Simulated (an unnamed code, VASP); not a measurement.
# MgCAs2: results and run times by method

The system is a crystal of composition MgCAs2. A relaxation of cell and atoms at the r²SCAN+rVV10 level (8 atoms, 8×4×4 k mesh) finished in 86 min in VASP, with 1 MPI rank on an Intel Xeon.

Starting cell: 8 atoms, space group Pmc2_1, edges of 3.204, 7.731 and 5.527 Å, angles of 90°, 17.11 Å³ per atom. Relaxation of cell and atoms, run with VASP 6.6.1. Settings: plane waves to 660 eV with PAW (As, C, Mg); an 8×4×4 k mesh; no spin polarisation. r²SCAN+rVV10 took 86 min with 1 MPI rank on an Intel Xeon. Result: relaxed volume 17.14 Å³/atom, no gap.

The time of r²SCAN+rVV10 includes a first relaxation with PBE, which took 16 min.

Starting cell: 8 atoms, space group Pmc2_1, edges of 3.624, 6.277 and 5.918 Å, angles of 90°, 16.83 Å³ per atom. Relaxation of cell and atoms, computed with the unnamed code. Settings: plane waves to 420 eV with PAW; a 6×4×4 k mesh; no spin polarisation; PBEsol. Result: relaxed volume 17.11 Å³/atom, no gap.

Each step of the r²SCAN+rVV10 run was launched with `mpirun -np 1 vasp_std > vasp.out`.

Each time is the wall time of a single run on a host shared with other jobs, which makes it rough. Results belong to these settings; their convergence is not shown here.
